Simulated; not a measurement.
# The cost of calculations on BSiH4OClF2

BSiH4OClF2 has 10 atoms, and is taken here as neutral and with spin multiplicity 1. A geometry optimisation at the B3LYP-D4/def2-SVP level (112 basis functions) finished in 2.2 min, on 2 threads of an Intel Xeon at 2.5 GHz (Skylake/Cascade Lake). Every run below took under five minutes.

Neighbour distances at the start include: Si–O 1.69 Å, B–F 1.31 to 1.32 Å, B–O 1.42 Å, Cl–H 1.32 Å. No bond of normal length joins BSiH3OF2 and HCl, which come within 2.27 Å. Geometry optimisation, computed with an electronic-structure code. Settings: def2-SVP (112 functions). B3LYP-D4 took 2.2 min on 2 threads of an Intel Xeon at 2.5 GHz (Skylake/Cascade Lake). Result: energy −1051.65589 hartree, dipole 2.25 D.

Neighbour distances at the start include: Si–O 1.72 Å, B–F 1.32 to 1.33 Å, B–O 1.38 Å, Cl–H 1.33 Å. No bond of normal length joins BSiH3OF2 and HCl, which come within 2.21 Å. Geometry optimisation, run with an electronic-structure code. Settings: cc-pVDZ (112 functions). PBE0 took 58 s on 4 threads of an Arm Neoverse V2. Result: energy −1051.49730 hartree, dipole 3.28 D.

The B3LYP-D4/def2-SVP run was launched with `dft run input.yaml --threads 2 --pin off --max-ram 3072MiB --backend cpu --events-out ev --progress --plain --runs-dir out`.

Each time is the wall time of a single run on a host shared with other jobs, which makes it rough. The program was a development build of December 2026, and later builds may differ in speed. Unless noted, its times include a search for a lower state from other starts. Results belong to these settings; their convergence is not shown here.
